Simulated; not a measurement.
# Timings for KGeH4: PBE, CCSD(T) and more

KGeH4 (SMILES [GeH4].[K+]) has 6 atoms, and is taken here with a charge of +1 and with spin multiplicity 1. A run at the CCSD(T)/def2-TZVPPD level (158 basis functions) needed 27 s, on 2 threads of an Arm Neoverse V1.

Neighbour distances: Ge–H 1.53 to 1.56 Å. No bond of normal length joins K and GeH4, which come within 4.31 Å. Single points, run with an electronic-structure code. Settings: def2-TZVPPD (158 functions). Hardware for each run: 2 threads of an Arm Neoverse V1.
- PBE-D4: 1.7 s; energy −2678.59132 hartree
- r²SCAN-D4: 3.7 s; energy −2679.09234 hartree
- B3LYP-D4: 2.8 s; energy −2679.20947 hartree
- PBE0-D4: 2.3 s; energy −2678.70226 hartree, HOMO–LUMO gap 6.71 eV
- ωB97M-V: 9.5 s; energy −2678.97844 hartree
- CCSD(T) (14 frozen orbitals): 27 s; energy −2677.16133 hartree, correlation energy −0.47371 hartree

At the same numerical settings on the same kind of machine, r²SCAN-D4 took about 2.2 times as long as PBE-D4, ωB97M-V about 5.6 times and CCSD(T) about 16 times.

The CCSD(T) run was launched with `dft run in.yaml --threads 2 --pin off --events-out ev --progress --plain --max-ram 5222MiB`.

Each time is the wall time of a single run on a host shared with other jobs, which makes it rough. The program was a development build of December 2026, and later builds may differ in speed. Unless noted, its times include a search for a lower state from other starts. The results hold for the settings shown, and need not be converged.
